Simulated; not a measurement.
# What PBE and CCSD(T) cost for Si4H10F2

Si4H10F2 has 16 atoms, and is taken here as neutral and with spin multiplicity 1. A run at the CCSD(T)/def2-TZVPP level (370 basis functions) took 28 s, on one NVIDIA H100 GPU and 2 threads of an AMD EPYC 7R13 (Zen 3).

Neighbour distances: Si–Si 2.34 to 2.61 Å, Si–F 1.65 to 2.04 Å, Si–H 1.48 to 1.77 Å. The geometry comes from a search for a transition state. Single points, run with an electronic-structure code.

| Method | Basis | Energy (hartree) | Correlation energy (hartree) | HOMO–LUMO gap (eV) | Wall time | Hardware | Notes |
| --- | --- | --- | --- | --- | --- | --- | --- |
| LDA | def2-TZVPP (370 functions) | −1357.81395 | – | – | 10 s | 1 × NVIDIA H100 + 2 threads, AMD EPYC 7R13 (Zen 3) |  |
| PBE-D4 | def2-TZVPP (370 functions) | −1363.01051 | – | – | 11 s | 1 × NVIDIA H100 + 2 threads, AMD EPYC 7R13 (Zen 3) |  |
| B97M-V | def2-TZVPP (370 functions) | −1363.42774 | – | – | 7.5 s | 1 × NVIDIA H100 + 2 threads, AMD EPYC 7R13 (Zen 3) |  |
| r²SCAN-D4 | def2-TZVPP (370 functions) | −1363.61183 | – | – | 5.5 s | 1 × NVIDIA H100 + 2 threads, AMD EPYC 7R13 (Zen 3) |  |
| HF | STO-3G (56 functions) | −1344.14275 | – | – | 0.71 s | 2 threads, AMD EPYC 7R13 (Zen 3) |  |
| B3LYP-D4 | def2-TZVPP (370 functions) | −1363.91403 | – | – | 5.5 s | 1 × NVIDIA H100 + 2 threads, AMD EPYC 7R13 (Zen 3) |  |
| PBE0-D4 | def2-TZVPP (370 functions) | −1363.12217 | – | 6.55 | 5.5 s | 1 × NVIDIA H100 + 2 threads, AMD EPYC 7R13 (Zen 3) |  |
| ωB97M-V | def2-TZVPP (370 functions) | −1363.62796 | – | – | 10 s | 1 × NVIDIA H100 + 2 threads, AMD EPYC 7R13 (Zen 3) |  |
| B2PLYP | def2-TZVPP (370 functions) | −1363.19075 | – | – | 12 s | 1 × NVIDIA H100 + 2 threads, AMD EPYC 7R13 (Zen 3) | 22 frozen orbitals |
| MP2 | def2-QZVPP (694 functions) | −1361.71621 | −1.14256 | – | 18 s | 1 × NVIDIA H100 + 2 threads, AMD EPYC 7R13 (Zen 3) | 22 frozen orbitals |
| RPA@PBE | def2-TZVPP (370 functions) | −1362.25413 | −1.83474 | – | 14 s | 1 × NVIDIA H100 + 2 threads, AMD EPYC 7R13 (Zen 3) | 22 frozen orbitals |
| CCSD(T) | def2-TZVPP (370 functions) | −1361.69755 | −1.16920 | – | 28 s | 1 × NVIDIA H100 + 2 threads, AMD EPYC 7R13 (Zen 3) | 22 frozen orbitals |

No ratio to PBE-D4/def2-TZVPP is drawn for the higher levels, because of different settings or a GPU on a shared host. A busy host probably lengthened several of these runs.

The CCSD(T)/def2-TZVPP run was launched with `dft run in.yaml --threads 2 --pin off --events-out ev --progress --plain --max-ram 32768MiB --backend cuda --devices 0, --max-vram 18GiB`.

Each time is the wall time of a single run on a host shared with other jobs, which makes it rough. Other jobs may have used the GPU too. The program was a development build of December 2026, and later builds may differ in speed. Unless noted, its times include a search for a lower state from other starts. The results hold for the settings shown, and need not be converged.
